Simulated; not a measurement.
What PBE and CCSD(T) cost for Li6N2

Li6N2 has 8 atoms, and is taken here with a charge of −1 and with spin multiplicity 2. A run at the CCSD(T)/def2-SVPD level (112 basis functions) needed 43 s, on 4 threads of an Arm Neoverse V1, building on an earlier run. Every run below took under a minute.

Neighbour distances: N–N 1.12 Å, Li–N 1.97 Å, Li–Li 2.88 to 2.89 Å. Single points, run with an electronic-structure code. Settings: unrestricted; no search from other starts; started from an earlier run. Each run used 4 threads of an Arm Neoverse V1.

Method     Basis                       Energy (hartree)  Correlation energy (hartree)  Wall time  Notes
PBE-D4     def2-TZVPD (176 functions)  −154.46067        –                             4.0 s      also forces
B97M-V     def2-TZVPD (176 functions)  −154.83496        –                             15 s
r²SCAN-D4  def2-TZVPD (176 functions)  −154.61235        –                             49 s
PBE0-D4    def2-TZVPD (176 functions)  −154.46671        –                             12 s
PBE-QIDH   def2-TZVPD (176 functions)  −154.44752        –                             9.5 s      2 frozen orbitals
CCSD(T)    def2-SVPD (112 functions)   −153.96058        −0.47223                      43 s       2 frozen orbitals

No ratio to PBE-D4/def2-TZVPD is drawn for the higher levels, since the runs differ in settings. The highest filled level lies above zero in at least one run, where the extra charge is then held only by the finite basis. ⟨S²⟩ of the unrestricted determinant reaches 2.48, against 0.75 for a pure spin state. The T1 diagnostic reaches 0.087, so coupled cluster is less dependable here than usual.

The CCSD(T)/def2-SVPD run was launched with:
    dft run in.yaml --threads 4 --pin off --events-out ev --progress --plain --max-ram 3916MiB

Each time is the wall time of a single run on a shared host, where other jobs can slow it. The program was a development build of December 2026, and later builds may differ in speed. The results hold for the settings shown, and need not be converged.
